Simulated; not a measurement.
# What r²SCAN and CCSD(T) cost for C8H8

C8H8 (SMILES C#CC1(C#C)CCC1) has 16 atoms, and is taken here as neutral and with spin multiplicity 1. A run at the CCSD(T)/def2-SVP level (152 basis functions) needed 1.8 min, on 2 threads of an Intel Xeon at 2.5 GHz (Skylake/Cascade Lake).

Neighbour distances: C–C 1.21 to 1.57 Å, C–H 1.07 to 1.10 Å. Single points, computed with an electronic-structure code. Each run used 2 threads of an Intel Xeon at 2.5 GHz (Skylake/Cascade Lake).

| Method | Basis | Energy (hartree) | Correlation energy (hartree) | Wall time | Notes |
| --- | --- | --- | --- | --- | --- |
| MP2 | def2-TZVPP (360 functions) | −308.81711 | −1.27190 | 48 s | 8 frozen orbitals |
| CCSD(T) | def2-SVP (152 functions) | −308.36407 | −1.15634 | 1.8 min | 8 frozen orbitals |

No ratio is drawn from the two times, since the runs differ in settings.

Another geometry was used too. Neighbour distances: C–C 1.20 to 1.55 Å, C–H 1.05 to 1.09 Å. Single point, run with an electronic-structure code. Settings: def2-SVP (152 functions); no search from other starts. r²SCAN-D4 took 6.3 s on 2 threads of an Intel Xeon at 2.5 GHz (Skylake/Cascade Lake). Result: energy −309.06493 hartree, HOMO–LUMO gap 6.58 eV.

The CCSD(T)/def2-SVP run was launched with `dft run input.yaml --threads 2 --pin off --max-ram 5220MiB --events-out events.jsonl --progress --plain --runs-dir runs`.

Times are wall-clock times, each measured once on a shared host, where other jobs can slow it. The times of the program are those of a development build of December 2026. Unless noted, its times include a search for a lower state from other starts. The results hold for the settings shown, and need not be converged.
